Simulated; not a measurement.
What r²SCAN and CCSD(T) cost for AlNH6O3

AlNH6O3 (SMILES [NH3+][O][AlH-]([OH])[OH]) has 11 atoms, and is taken here as neutral and with spin multiplicity 1. A run at the CCSD(T)/def2-SVP level (104 basis functions) finished in 11 s, on 2 threads of an Arm Neoverse V1. Every run below took under a minute.

Neighbour distances include: Al–O 1.73 to 1.86 Å, N–O 1.37 Å, Al–H 1.59 Å, O–H 0.96 Å. Single points, computed with an electronic-structure code. Each run used 2 threads of an Arm Neoverse V1.

Method   Basis                       Energy (hartree)  Correlation energy (hartree)  Wall time  Notes
MP2      def2-TZVPP (250 functions)  −525.70780        −1.04601                      6.3 s      9 frozen orbitals
CCSD(T)  def2-SVP (104 functions)    −525.09313        −0.87283                      11 s       9 frozen orbitals

No cost ratio is given, since the runs differ in settings.

Another geometry was used too. Neighbour distances include: Al–O 1.65 to 1.88 Å, N–O 1.39 Å, Al–H 1.54 Å, O–H 0.94 to 0.95 Å. Single point, computed with an electronic-structure code. Settings: def2-SVP (104 functions); no search from other starts. r²SCAN-D4 took 2.2 s on 2 threads of an Arm Neoverse V1. Result: energy −526.05857 hartree, HOMO–LUMO gap 6.04 eV.

The CCSD(T)/def2-SVP run was launched with:
    dft run input.yaml --threads 2 --pin off --max-ram 5220MiB --events-out events.jsonl --progress --plain --runs-dir runs

Each time is the wall time of a single run on a host shared with other jobs, which makes it rough. The program was a development build of December 2026, and later builds may differ in speed. Unless noted, its times include a search for a lower state from other starts. The results hold for the settings shown, and need not be converged.
